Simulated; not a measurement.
# The cost of calculations on C5H6S

C5H6S (SMILES CC1=CC(=S)C1) has 12 atoms, and is taken here as neutral and with spin multiplicity 1. A run at the CCSD(T)/def2-SVP level (118 basis functions) finished in 9.6 s, on 4 threads of an Arm Neoverse V1. Every run below took under ten seconds.

Neighbour distances: C–S 1.62 Å, C–C 1.36 to 1.54 Å, C–H 1.09 to 1.10 Å. Single points, computed with an electronic-structure code. Hardware for each run: 4 threads of an Arm Neoverse V1.
- MP2 (def2-TZVPP, 281 functions; 10 frozen orbitals): 6.0 s; energy −591.35368 hartree, correlation energy −0.97262 hartree
- CCSD(T) (def2-SVP, 118 functions; 10 frozen orbitals): 9.6 s; energy −590.90943 hartree, correlation energy −0.87895 hartree

No cost ratio is given, since the runs differ in settings.

Another geometry was used too. Neighbour distances: C–S 1.61 Å, C–C 1.35 to 1.53 Å, C–H 1.07 to 1.09 Å. Single point, computed with an electronic-structure code. Settings: def2-SVP (118 functions); no search from other starts. r²SCAN-D4 took 1.4 s on 4 threads of an Arm Neoverse V1. Result: energy −591.85963 hartree.

The CCSD(T)/def2-SVP run was launched with `dft run input.yaml --threads 4 --pin off --max-ram 8700MiB --events-out events.jsonl --progress --plain --runs-dir runs`.

Each time is the wall time of a single run on a shared host, where other jobs can slow it. The times of the program are those of a development build of December 2026. Unless noted, its times include a search for a lower state from other starts. Results belong to these settings; their convergence is not shown here.
